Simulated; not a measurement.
# The cost of calculations on GaNH4

GaNH4 has 6 atoms, and is taken here as neutral and with spin multiplicity 1. A geometry optimisation at the B3LYP-D4/def2-SVP level (66 basis functions) needed 32 s, on 1 thread of an Arm Neoverse V2. Every run below took under a minute.

Neighbour distances at the start: Ga–N 1.89 Å, N–H 1.02 Å, H–H 0.72 Å. No bond of normal length joins GaNH2 and H2, which come within 2.78 Å. Geometry optimisation, run with an electronic-structure code. Settings: def2-SVP (66 functions). B3LYP-D4 took 32 s on 1 thread of an Arm Neoverse V2. Result: energy −1981.76376 hartree, dipole 1.04 D.

Neighbour distances at the start: Ga–N 1.87 Å, N–H 1.02 Å, H–H 0.72 Å. No bond of normal length joins GaNH2 and H2, which come within 2.78 Å. Geometry optimisation, computed with an electronic-structure code. Settings: def2-SVP (66 functions). CAM-B3LYP-D4 took 21 s on 2 threads of an Arm Neoverse V1. Result: energy −1981.79171 hartree, dipole 1.14 D.

The B3LYP-D4 run was launched with `dft run input.yaml --threads 1 --pin off --max-ram 2048MiB --backend cpu --events-out ev --progress --plain --runs-dir out`.

Each time is the wall time of a single run on a shared host, where other jobs can slow it. The program was a development build of December 2026, and later builds may differ in speed. Unless noted, its times include a search for a lower state from other starts. The results hold for the settings shown, and need not be converged.
